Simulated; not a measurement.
The cost of calculations on CH6BClGe

CH6BClGe (SMILES ClB[CH2][GeH3]) has 10 atoms, and is taken here as neutral and with spin multiplicity 3, which need not be its ground state. A run at the PBE0/def2-TZVPD level (228 basis functions) took 37 s, on 1 thread of an Arm Neoverse V1. Every run below took under a minute.

Neighbour distances include: Ge–C 2.01 Å, B–Cl 1.78 Å, B–C 1.54 Å, Ge–H 1.54 to 1.55 Å. Single point, computed with an electronic-structure code. Settings: def2-TZVPD (228 functions); unrestricted. PBE0 took 37 s on 1 thread of an Arm Neoverse V1. Result: energy −2603.15408 hartree.

Another geometry was used too. Neighbour distances include: Ge–C 1.99 Å, B–Cl 1.70 Å, B–C 1.55 Å, Ge–H 1.49 to 1.50 Å. Single point, computed with an electronic-structure code. Settings: def2-SVP (108 functions); unrestricted; no search from other starts. r²SCAN-D4 took 9.0 s on 1 thread of an Arm Neoverse V1. Result: energy −2603.08982 hartree.

The PBE0/def2-TZVPD run was launched with:
    dft run input.yaml --threads 1 --pin off --max-ram 2610MiB --events-out events.jsonl --progress --plain --runs-dir runs

Times are wall-clock times, each measured once on a host shared with other jobs, which makes it rough. The program was a development build of December 2026, and later builds may differ in speed. Unless noted, its times include a search for a lower state from other starts. The results hold for the settings shown, and need not be converged.
